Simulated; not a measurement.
Timings for C2H4AlO: r²SCAN, CCSD(T) and more

C2H4AlO (SMILES C=[CH][Al+][OH]) has 8 atoms, and is taken here with a charge of +1 and with spin multiplicity 1. A run at the CCSD(T)/def2-TZVP level (154 basis functions) needed 28 s, on 2 threads of an Intel Xeon at 2.5 GHz (Skylake/Cascade Lake). Every run below took under a minute.

Neighbour distances include: Al–O 1.61 Å, Al–C 1.89 Å, C–C 1.35 Å, O–H 0.96 Å. Single points, computed with an electronic-structure code. Each one ran with 2 threads of an Intel Xeon at 2.5 GHz (Skylake/Cascade Lake).

Method   Basis                       Energy (hartree)  Correlation energy (hartree)  HOMO–LUMO gap (eV)  Wall time  Notes
PBE0     def2-TZVPD (193 functions)  −395.79266        –                             6.45                7.5 s      also forces
CCSD(T)  def2-TZVP (154 functions)   −395.34021        −0.64927                      –                   28 s       8 frozen orbitals

No cost ratio is given, since the runs differ in settings.

Another geometry was used too. Neighbour distances include: Al–O 1.61 Å, Al–C 1.98 Å, C–C 1.33 Å, O–H 0.96 Å. Single point, computed with an electronic-structure code. Settings: def2-SVP (80 functions); no search from other starts. r²SCAN-D4 took 2.2 s on 2 threads of an Intel Xeon at 2.5 GHz (Skylake/Cascade Lake). Result: energy −395.70507 hartree, HOMO–LUMO gap 4.93 eV.

The CCSD(T)/def2-TZVP run was launched with:
    dft run input.yaml --threads 2 --pin off --max-ram 4350MiB --events-out events.jsonl --progress --plain --runs-dir runs

Times are wall-clock times, each measured once on a host shared with other jobs, which makes it rough. The times of the program are those of a development build of December 2026. Unless noted, its times include a search for a lower state from other starts. The results hold for the settings shown, and need not be converged.
